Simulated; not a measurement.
# How long does HSE06 take for Si15C15F?

The system is a supercell of composition Si15C15F with a charge of +1 per cell. A run at the HSE06 level (31 atoms, 1×1×1 shifted k mesh) took 41 s, on one NVIDIA H100 GPU and 2 threads of an AMD EPYC 7R13 (Zen 3), building on an earlier run. Every run below took under a minute.

Cell: 31 atoms, edges of 7.586 Å, angles of 109.5°, 10.84 Å³ per atom. Single points with forces, run with an electronic-structure code. Settings: a 1×1×1 shifted k mesh; spin-polarised; total moment held. Each run used one NVIDIA H100 GPU and 2 threads of an AMD EPYC 7R13 (Zen 3).
- PBE (plane waves to 550 eV with PAW (an earlier set)): 8.9 s; gap 0.98 eV, largest force 0.044 eV/Å, net moment 2.00 μB
- r²SCAN (plane waves to 500 eV with PAW (an earlier set)): 7.8 s; gap 1.60 eV, largest force 0.175 eV/Å, net moment 2.00 μB
- HSE06 (plane waves to 420 eV with PAW (an earlier set); started from an earlier run; also populations, field gradients and analysis of states): 41 s; gap 2.17 eV, largest force 0.255 eV/Å, net moment 2.00 μB

No ratio to PBE is drawn for r²SCAN or HSE06, since the runs differ in settings. At one k point in this cell, the results of HSE06 may be off.

Each time is the wall time of a single run on a shared host, where other jobs can slow it. Other jobs may have used the GPU too. The times of the program are those of a development build of December 2026. With spin, its times can include a search for a lower state. Gaps lie between the cell's highest filled and lowest empty level on the k mesh. The 1×1×1 mesh is coarse, and a denser one would cost more. Results belong to these settings; their convergence is not shown here.
